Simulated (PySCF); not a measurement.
# What mPW1PW91 and B3LYP cost for C6H7NOSi

C6H7NOSi (SMILES N#CC1=CC(C=O)[SiH2]C1) has 16 atoms, and is taken here as neutral and with spin multiplicity 1. A run at the B3LYP/def2-SVP level (165 basis functions) finished in 10 s in PySCF, on 1 thread of an Arm Neoverse V2. Every run below took under a minute.

Neighbour distances include: Si–C 1.91 to 1.94 Å, C–O 1.20 Å, C–N 1.15 Å, C–C 1.33 to 1.51 Å. NMR calculation, run with PySCF 2.14.0 (with in-house routines). Settings: pcSseg-1 (195 functions); density fitting; continuum solvent, tetrahydrofuran. mPW1PW91 took 25 s on 1 thread of an Arm Neoverse V2. Result: mean C shielding 70.8 ppm, mean H shielding 26.79 ppm, HOMO–LUMO gap 6.16 eV.

The geometry is the same as above. Single point, run with PySCF 2.14.0 (with in-house routines). Settings: def2-SVP (165 functions); density fitting; continuum solvent, tetrahydrofuran. B3LYP took 10 s on 1 thread of an Arm Neoverse V2. Result: energy −651.94498 hartree, HOMO–LUMO gap 5.72 eV, dipole 6.52 D.

Times are wall-clock times, each measured once on a shared host, where other jobs can slow it. The results hold for the settings shown, and need not be converged.
